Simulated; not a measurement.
# Timings for Al3: PBE, CCSD(T) and more

Al3 has 3 atoms, and is taken here as neutral and with spin multiplicity 4, which need not be its ground state. A run at the CCSD(T)/def2-TZVPP level (126 basis functions) needed 3.7 s, on 2 threads of an Intel Xeon 6975P-C (Granite Rapids), building on an earlier run. Every run below took under ten seconds.

Neighbour distances: Al–Al 2.58 to 2.96 Å. Single points, computed with an electronic-structure code. Settings: unrestricted; no search from other starts. Hardware for each run: 2 threads of an Intel Xeon 6975P-C (Granite Rapids).

| Method | Basis | Energy (hartree) | Correlation energy (hartree) | Wall time | Notes |
| --- | --- | --- | --- | --- | --- |
| BLYP-D4 | def2-TZVP (111 functions) | −727.24962 | – | 0.85 s | started from an earlier run |
| PBE-D4 | def2-TZVP (111 functions) | −726.83159 | – | 0.90 s | started from an earlier run |
| B97M-V | def2-TZVP (111 functions) | −727.04035 | – | 2.9 s | started from an earlier run |
| r²SCAN-D4 | def2-TZVP (111 functions) | −727.13872 | – | 2.0 s | started from an earlier run |
| HF | 6-31G (39 functions) | −725.61184 | – | 0.15 s |  |
| HSE06-D4 | def2-TZVP (111 functions) | −726.87106 | – | 1.3 s | started from an earlier run |
| r²SCANh-D4 | def2-TZVP (111 functions) | −727.13238 | – | 2.3 s | started from an earlier run |
| ωB97M-V | def2-TZVP (111 functions) | −727.16517 | – | 8.0 s | started from an earlier run |
| MP2 | def2-TZVP (111 functions) | −725.85641 | −0.16359 | 0.75 s | 15 frozen orbitals; started from an earlier run |
| RPA@PBE | def2-TZVP (111 functions) | −726.00926 | −0.34963 | 1.2 s | 15 frozen orbitals; started from an earlier run |
| CCSD(T) | def2-TZVPP (126 functions) | −725.90376 | −0.21085 | 3.7 s | 15 frozen orbitals; started from an earlier run |

No ratio to PBE-D4/def2-TZVP is drawn for the higher levels, because of different settings or a start from an earlier run.

The CCSD(T)/def2-TZVPP run was launched with `dft run in.yaml --threads 2 --pin off --events-out ev --progress --plain --max-ram 4352MiB`.

Each time is the wall time of a single run on a host shared with other jobs, which makes it rough. The times of the program are those of a development build of December 2026. The results hold for the settings shown, and need not be converged.
